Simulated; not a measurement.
# The cost of calculations on Ti8AsN6

The system is a supercell of composition Ti8AsN6. A run at the r²SCAN level (15 atoms, 4×4×4 k mesh) needed 26 s, on 4 threads of an Intel Xeon Platinum 8259CL (Cascade Lake). Every run below took under a minute.

Cell: 15 atoms, edges of 6.006 Å, angles of 60°, 10.21 Å³ per atom. Single points with forces, run with an electronic-structure code. Settings: a 4×4×4 k mesh; no spin polarisation. Hardware for each run: 4 threads of an Intel Xeon Platinum 8259CL (Cascade Lake).

| Method | Basis | Gap (eV) | Largest force (eV/Å) | Wall time |
| --- | --- | --- | --- | --- |
| LDA | PAW (an earlier set), 420 eV | none | 0.344 | 13 s |
| PBEsol | PAW (an earlier set), 420 eV | none | 0.190 | 13 s |
| r²SCAN | PAW (an earlier set), 500 eV | none | 0.079 | 26 s |

No ratio to LDA is drawn for r²SCAN, since the runs differ in settings.

The r²SCAN run was launched with `dft run input.yaml --threads 4 --pin off --max-ram 9420MiB --backend cpu --events-out ev --progress --plain --runs-dir out`.

Each time is the wall time of a single run on a shared host, where other jobs can slow it. The program was a development build of December 2026, and later builds may differ in speed. The results hold for the settings shown, and need not be converged.
